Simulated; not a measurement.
# SiSe2 at 5 levels of theory: results, times and hardware

The system is a periodic cell of composition SiSe2. A run at the HSE06 level (24 atoms, 4×2×4 k mesh) needed 7.4 min, on one NVIDIA H100 GPU and 4 threads of an AMD EPYC 7R13 (Zen 3). Every run below took under ten minutes.

Cell: 24 atoms, space group P2_1/c, edges of 6.302, 16.982 and 6.173 Å, angles of 90°, 100.2° and 90°, 27.09 Å³ per atom. Single points with forces, stress and bands on a path, run with an electronic-structure code. Settings: a 4×2×4 k mesh; no spin polarisation. Each one ran with one NVIDIA H100 GPU and 4 threads of an AMD EPYC 7R13 (Zen 3).

| Method | Basis | Gap (eV) | Pressure (GPa) | Largest force (eV/Å) | Wall time | Notes |
| --- | --- | --- | --- | --- | --- | --- |
| PBE | PAW, 420 eV | 2.35 | 2.3 | 0.271 | 18 s |  |
| r²SCAN | PAW, 500 eV | 2.72 | 0.6 | 0.058 | 14 s |  |
| HSE06 | PAW, 420 eV | 3.31 | 0.6 | 0.206 | 7.4 min | also fields on a grid |
| PBE0 | PAW, 420 eV | 4.02 | 0.4 | 0.218 | 8.4 min |  |

No ratio to PBE is drawn for r²SCAN, HSE06 or PBE0, since the runs differ in settings. From PBE to HSE06 the gap goes from 2.35 to 3.31 eV.

Starting cell: 24 atoms, space group P2_1/c, edges of 6.229, 16.716 and 6.145 Å, angles of 90°, 100.5° and 90°, 26.21 Å³ per atom. Relaxation of cell and atoms, computed with an electronic-structure code. Settings: plane waves to 500 eV with PAW; a 4×2×4 k mesh; no spin polarisation. r²SCAN+rVV10 took 78 s on one NVIDIA H100 GPU and 4 threads of an AMD EPYC 7R13 (Zen 3). Result: relaxed volume 27.09 Å³/atom, gap 2.70 eV.

Times are wall-clock times, each measured once on a shared host, where other jobs can slow it. Other jobs may have used the GPU too. The program was a development build of December 2026, and later builds may differ in speed. Gaps are read on the k mesh, which can miss the band edges. Results belong to these settings; their convergence is not shown here.
